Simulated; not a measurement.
# GeSi2H8O: results and run times by method

GeSi2H8O (SMILES O[SiH]([SiH3])[GeH3]) has 12 atoms, and is taken here as neutral and with spin multiplicity 1. A run at the CCSD(T)/def2-TZVPP level (275 basis functions) finished in 4.6 min, on 4 threads of an Arm Neoverse V1.

Neighbour distances include: Ge–Si 2.39 Å, Si–Si 2.34 Å, Si–O 1.66 Å, Ge–H 1.54 Å. Single points, computed with an electronic-structure code. Each one ran with 4 threads of an Arm Neoverse V1.

| Method | Basis | Energy (hartree) | Correlation energy (hartree) | HOMO–LUMO gap (eV) | Dipole (D) | Wall time | Notes |
| --- | --- | --- | --- | --- | --- | --- | --- |
| PBE-D4 | def2-TZVPP (275 functions) | −2735.40888 | – | 4.94 | 1.11 | 3.1 s | also forces |
| r²SCAN-D4 | def2-TZVPP (275 functions) | −2736.01182 | – | 5.48 | 1.13 | 6.0 s | also forces |
| B3LYP-D4 | def2-TZVPP (275 functions) | −2736.22451 | – | 6.50 | 1.13 | 6.5 s | also forces |
| PBE0-D4 | def2-TZVPP (275 functions) | −2735.52722 | – | 6.88 | – | 4.4 s |  |
| ωB97X-V | def2-TZVPP (275 functions) | −2735.80493 | – | 11.08 | – | 10 s |  |
| B2PLYP | def2-TZVPP (275 functions) | −2735.44239 | – | – | – | 7.5 s | 20 frozen orbitals |
| MP2 | def2-QZVPP (526 functions) | −2733.97148 | −1.06123 | – | – | 32 s | 20 frozen orbitals |
| CCSD(T) | def2-TZVPP (275 functions) | −2733.68694 | −0.84071 | – | – | 4.6 min | 20 frozen orbitals |

At the same numerical settings on the same kind of machine, r²SCAN-D4/def2-TZVPP took about 2.0 times as long as PBE-D4/def2-TZVPP, and B3LYP-D4/def2-TZVPP about 2.1 times. No ratio to PBE-D4/def2-TZVPP is drawn for the other higher levels, since the runs differ in settings.

The CCSD(T)/def2-TZVPP run was launched with `dft run in.yaml --threads 4 --pin off --events-out ev --progress --plain --max-ram 10444MiB`.

Times are wall-clock times, each measured once on a shared host, where other jobs can slow it. The program was a development build of December 2026, and later builds may differ in speed. Unless noted, its times include a search for a lower state from other starts. Results belong to these settings; their convergence is not shown here.
